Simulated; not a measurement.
# How long does CCSD(T) take for C4H7NO2?

C4H7NO2 (SMILES CCC(=O)C(N)=O) has 14 atoms, and is taken here as neutral and with spin multiplicity 1. A run at the CCSD(T)/def2-SVP level (133 basis functions) needed 25 s, on 4 threads of an Arm Neoverse V1.

Neighbour distances include: C–O 1.21 to 1.22 Å, C–N 1.35 Å, C–C 1.51 to 1.55 Å, N–H 1.01 Å. Single points, run with an electronic-structure code. Each one ran with 4 threads of an Arm Neoverse V1.

| Method | Basis | Energy (hartree) | Correlation energy (hartree) | Wall time | Notes |
| --- | --- | --- | --- | --- | --- |
| MP2 | def2-TZVPP (315 functions) | −361.21179 | −1.32300 | 7.2 s | 7 frozen orbitals |
| CCSD(T) | def2-SVP (133 functions) | −360.62281 | −1.15176 | 25 s | 7 frozen orbitals |

No cost ratio is given, since the runs differ in settings.

Another geometry was used too. Neighbour distances include: C–O 1.21 Å, C–N 1.34 Å, C–C 1.50 to 1.54 Å, N–H 1.01 Å. Single point, run with an electronic-structure code. Settings: def2-SVP (133 functions); no search from other starts. r²SCAN-D4 took 1.8 s on 4 threads of an Arm Neoverse V1. Result: energy −361.39283 hartree.

The CCSD(T)/def2-SVP run was launched with `dft run input.yaml --threads 4 --pin off --max-ram 7830MiB --events-out events.jsonl --progress --plain --runs-dir runs`.

Times are wall-clock times, each measured once on a host shared with other jobs, which makes it rough. The times of the program are those of a development build of December 2026. Unless noted, its times include a search for a lower state from other starts. Results belong to these settings; their convergence is not shown here.
